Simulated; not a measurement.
# How long does r²SCAN take for Pt4Ni?

The system is a crystal of composition Pt4Ni. A run at the r²SCAN level (10 atoms, 18×18×2 k mesh) took 9.3 min, on 4 threads of an Intel Xeon at 2.7 GHz. Every run below took under ten minutes.

Cell: 10 atoms, space group P6_3/mmc, edges of 2.747, 2.747 and 22.876 Å, angles of 90°, 90° and 120°, 14.95 Å³ per atom. Single points with forces, stress, bands on a path, DOS, Bader charges and populations, computed with an electronic-structure code. Settings: an 18×18×2 k mesh; spin-polarised. Each run used 4 threads of an Intel Xeon at 2.7 GHz.

| Method | Basis | Gap (eV) | Pressure (GPa) | Largest force (eV/Å) | Net moment (μB) | Wall time | Notes |
| --- | --- | --- | --- | --- | --- | --- | --- |
| PBE | PAW, 420 eV | none | 0.0 | 0.000 | 3.33 | 2.1 min | started from an earlier run |
| r²SCAN | PAW, 500 eV | none | −4.6 | 0.254 | 4.55 | 9.3 min | also fields on a grid |

No ratio is drawn from the two times, since the runs differ in settings.

The r²SCAN run was launched with `dft run input.yaml --threads 4 --pin off --max-ram 8192MiB --backend cpu --events-out ev --progress --plain --runs-dir out`.

Each time is the wall time of a single run on a shared host, where other jobs can slow it. The times of the program are those of a development build of December 2026. With spin, its times can include a search for a lower state. Some runs may not have reached the lowest state. The results hold for the settings shown, and need not be converged.
